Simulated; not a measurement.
# Ba7Hf8CO24: results and run times by method

The system is a supercell of composition Ba7Hf8CO24 with a charge of +2 per cell. A run at the HSE06 level (40 atoms, 1×1×1 shifted k mesh) needed 3.0 min, on 7 threads of an Arm Neoverse V2.

Starting cell: 40 atoms, edges of 8.315 Å, angles of 90°, 14.37 Å³ per atom. Relaxation of the atoms, run with an electronic-structure code. Further output: populations. Settings: plane waves to 420 eV with PAW; a 1×1×1 shifted k mesh; no spin polarisation; symmetry off. PBEsol took 2.7 min on 7 threads of an Arm Neoverse V2. Result: gap 3.76 eV.

Cell: 40 atoms, edges of 8.315 Å, angles of 90°, 14.37 Å³ per atom. Its atoms' positions may differ from those above. Single point with forces, populations and analysis of states, computed with an electronic-structure code. Settings: plane waves to 420 eV with PAW; a 1×1×1 shifted k mesh; no spin polarisation; symmetry off. HSE06 took 3.0 min on 7 threads of an Arm Neoverse V2. Result: gap 5.39 eV, largest force 0.840 eV/Å.

The forces show that the atoms are well away from equilibrium.

The HSE06 run was launched with `dft run in.yaml --threads 7 --pin off --max-ram 13300MiB --runs-dir r --events-out ev --progress --plain`.

Times are wall-clock times, each measured once on a shared host, where other jobs can slow it. The program was a development build of December 2026, and later builds may differ in speed. Gaps lie between the cell's highest filled and lowest empty level on the k mesh. The 1×1×1 mesh is coarse, and a denser one would cost more. The results hold for the settings shown, and need not be converged.
